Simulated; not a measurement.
# How long does RPA@PBE take for Cd3F4?

Cd3F4 has 7 atoms, and is taken here with a charge of +1 and with spin multiplicity 2. A run at the RPA@PBE/def2-TZVP level (244 basis functions) finished in 22 s, on 4 threads of an Arm Neoverse V1, building on an earlier run. Every run below took under a minute.

Neighbour distances: Cd–Cd 3.35 to 3.38 Å, Cd–F 1.92 to 2.31 Å. Single points, computed with an electronic-structure code. Settings: unrestricted; no search from other starts. Hardware for each run: 4 threads of an Arm Neoverse V1.

| Method | Basis | Energy (hartree) | Correlation energy (hartree) | Wall time | Notes |
| --- | --- | --- | --- | --- | --- |
| PBE-D4 | def2-TZVP (244 functions) | −902.33476 | – | 7.0 s | core potential; started from an earlier run; also forces |
| r²SCAN-D4 | def2-TZVP (244 functions) | −902.71653 | – | 14 s | core potential; started from an earlier run |
| HF | STO-3G (101 functions) | −16627.03378 | – | 3.5 s |  |
| BHLYP-D4 | def2-TZVP (244 functions) | −902.29753 | – | 15 s | core potential; started from an earlier run |
| PBE0-D4 | def2-TZVP (244 functions) | −902.29754 | – | 14 s | core potential; started from an earlier run |
| r²SCANh-D4 | def2-TZVP (244 functions) | −902.64683 | – | 20 s | core potential; started from an earlier run |
| PBE-QIDH | def2-TZVP (244 functions) | −901.89765 | – | 22 s | 4 frozen orbitals; core potential; started from an earlier run |
| MP2 | def2-TZVP (244 functions) | −900.90582 | −2.47422 | 16 s | 4 frozen orbitals; core potential; started from an earlier run |
| RPA@PBE | def2-TZVP (244 functions) | −901.69732 | −3.41919 | 22 s | 4 frozen orbitals; core potential; started from an earlier run |

No ratio to PBE-D4/def2-TZVP is drawn for the higher levels, since the runs differ in settings.

The RPA@PBE/def2-TZVP run was launched with `dft run in.yaml --threads 4 --pin off --events-out ev --progress --plain --max-ram 4787MiB`.

Times are wall-clock times, each measured once on a host shared with other jobs, which makes it rough. The program was a development build of December 2026, and later builds may differ in speed. The results hold for the settings shown, and need not be converged.
